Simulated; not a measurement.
# The cost of calculations on W2Cl6

W2Cl6 has 8 atoms, and is taken here with a charge of +1 and with spin multiplicity 2. A run at the PBE0-D4/def2-TZVP level (302 basis functions) took 78 s, on 4 threads of an Arm Neoverse V2. Every run below took under five minutes.

Neighbour distances: W–W 2.32 Å, W–Cl 2.27 Å. Single points, computed with an electronic-structure code. Settings: def2-TZVP (302 functions); unrestricted; no search from other starts; core potential. Each run used 4 threads of an Arm Neoverse V2.

| Method | Energy (hartree) | Wall time | Notes |
| --- | --- | --- | --- |
| PBE-D4 | −2894.53623 | 32 s | started from an earlier run |
| PBE0-D4 | −2894.60795 | 78 s |  |

No ratio is drawn from the two times, since the runs differ in settings.

The PBE0-D4 run was launched with `dft run in.yaml --threads 4 --pin off --events-out ev --progress --plain --max-ram 4787MiB`.

Times are wall-clock times, each measured once on a shared host, where other jobs can slow it. The times of the program are those of a development build of December 2026. Results belong to these settings; their convergence is not shown here.
